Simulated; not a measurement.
Timings for C13H14OS: PBE and PBE0

C13H14OS has 29 atoms, and is taken here with a charge of −1 and with spin multiplicity 2. A run at the PBE0-D4/def2-SVP level (284 basis functions) finished in 18 s, on 4 threads of an Arm Neoverse V2, building on an earlier run. Every run below took under a minute.

Neighbour distances: C–S 1.72 to 1.84 Å, C–C 1.38 to 1.44 Å, O–H 0.96 to 1.02 Å, C–H 1.09 to 1.10 Å. No bond of normal length joins C13H12S and H2O, which come within 1.83 Å. Single points, computed with an electronic-structure code. Settings: def2-SVP (284 functions); unrestricted; no search from other starts; started from an earlier run. Each run used 4 threads of an Arm Neoverse V2.

Method   Energy (hartree)  Wall time
PBE-D4   −975.73099        15 s
PBE0-D4  −975.80865        18 s

No cost ratio is given, because of a start from an earlier run. The highest filled level lies above zero in at least one run, where the extra charge is then held only by the finite basis.

The PBE0-D4 run was launched with:
    dft run in.yaml --threads 4 --pin off --events-out ev --progress --plain --max-ram 6963MiB

Each time is the wall time of a single run on a shared host, where other jobs can slow it. The times of the program are those of a development build of December 2026. The results hold for the settings shown, and need not be converged.
